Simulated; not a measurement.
# Timings for Mo24S46: PBE, HSE06 and more

The system is a supercell of composition Mo24S46 with a charge of +1 per cell. A run at the HSE06 level (70 atoms, 1×1×1 shifted k mesh) finished in 92 s, on one NVIDIA H100 GPU and 4 threads of an AMD EPYC 7R13 (Zen 3), building on an earlier run. Every run below took under five minutes.

Cell: 70 atoms, edges of 10.816, 10.816 and 12.083 Å, angles of 90°, 90° and 120°, 17.49 Å³ per atom. Single points with forces, computed with an electronic-structure code. Settings: spin-polarised; total moment held. Each run used one NVIDIA H100 GPU and 4 threads of an AMD EPYC 7R13 (Zen 3).

| Method | Basis | k mesh | Gap (eV) | Largest force (eV/Å) | Net moment (μB) | Wall time | Notes |
| --- | --- | --- | --- | --- | --- | --- | --- |
| PBE | PAW (an earlier set), 420 eV | 2×2×2 shifted | none | 0.123 | 1.00 | 30 s | started from an earlier run; also populations, field gradients and analysis of states |
| r²SCAN | PAW (an earlier set), 500 eV | 1×1×1 shifted | 0.07 | 0.205 | 1.00 | 18 s |  |
| HSE06 | PAW (an earlier set), 420 eV | 1×1×1 shifted | – | 0.558 | – | 92 s | started from an earlier run; also populations, field gradients and analysis of states |

No ratio to PBE is drawn for r²SCAN or HSE06, since the runs differ in settings. At one k point in this cell, the results of HSE06 may be off.

Each time is the wall time of a single run on a host shared with other jobs, which makes it rough. Other jobs may have used the GPU too. The times of the program are those of a development build of December 2026. With spin, its times can include a search for a lower state. Gaps lie between the cell's highest filled and lowest empty level on the k mesh. The results hold for the settings shown, and need not be converged.
